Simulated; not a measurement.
# KBaBr3: results and run times by method

The system is a crystal of composition KBaBr3. A run at the HSE06 level (5 atoms, 2×2×2 k mesh) finished in 16 s, on 4 threads of an Arm Neoverse V1. Every run below took under a minute.

Cell: 5 atoms, space group Pm-3m, edges of 6.266 Å, angles of 90°, 49.19 Å³ per atom. Single points with forces and stress, run with an electronic-structure code. Settings: no spin polarisation. Hardware for each run: 4 threads of an Arm Neoverse V1.
- r²SCAN (plane waves to 500 eV with PAW; 4×4×4 mesh; also fields on a grid): 4.4 s; gap 4.30 eV, pressure 0.0 GPa
- HSE06 (plane waves to 420 eV with PAW; 2×2×2 mesh): 16 s; gap 4.69 eV, pressure 0.3 GPa

No cost ratio is given, since the runs differ in settings.

The HSE06 run was launched with `dft run input.yaml --threads 4 --pin off --max-ram 4608MiB --backend cpu --events-out ev --progress --plain --runs-dir out`.

Each time is the wall time of a single run on a shared host, where other jobs can slow it. The program was a development build of December 2026, and later builds may differ in speed. Gaps are read on the k mesh, which can miss the band edges. Results belong to these settings; their convergence is not shown here.
